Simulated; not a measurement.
# Timings for AlGeHBrF: PBE0, CCSD(T) and more

AlGeHBrF has 5 atoms, and is taken here with a charge of +1 and with spin multiplicity 2. A run at the CCSD(T)/def2-SVP level (101 basis functions) took 21 s, on 2 threads of an Intel Xeon Platinum 8375C (Ice Lake). Every run below took under a minute.

Neighbour distances include: Al–Br 2.19 Å, Al–Ge 2.64 Å, Ge–F 2.18 Å, Al–F 1.75 Å. Single points, run with an electronic-structure code. Settings: unrestricted. Each run used 2 threads of an Intel Xeon Platinum 8375C (Ice Lake).

| Method | Basis | Energy (hartree) | Correlation energy (hartree) | Wall time | Notes |
| --- | --- | --- | --- | --- | --- |
| PBE0 | def2-TZVPD (203 functions) | −4993.13098 | – | 10 s | also forces |
| MP2 | def2-TZVPP (183 functions) | −4990.41567 | −0.79589 | 7.5 s | 24 frozen orbitals |
| CCSD(T) | def2-SVP (101 functions) | −4989.51611 | −0.69173 | 21 s | 24 frozen orbitals |

No ratio to PBE0/def2-TZVPD is drawn for MP2/def2-TZVPP or CCSD(T)/def2-SVP, since the runs differ in settings.

The CCSD(T)/def2-SVP run was launched with `dft run input.yaml --threads 2 --pin off --max-ram 4350MiB --events-out events.jsonl --progress --plain --runs-dir runs`.

Times are wall-clock times, each measured once on a host shared with other jobs, which makes it rough. The times of the program are those of a development build of December 2026. Unless noted, its times include a search for a lower state from other starts. Results belong to these settings; their convergence is not shown here.
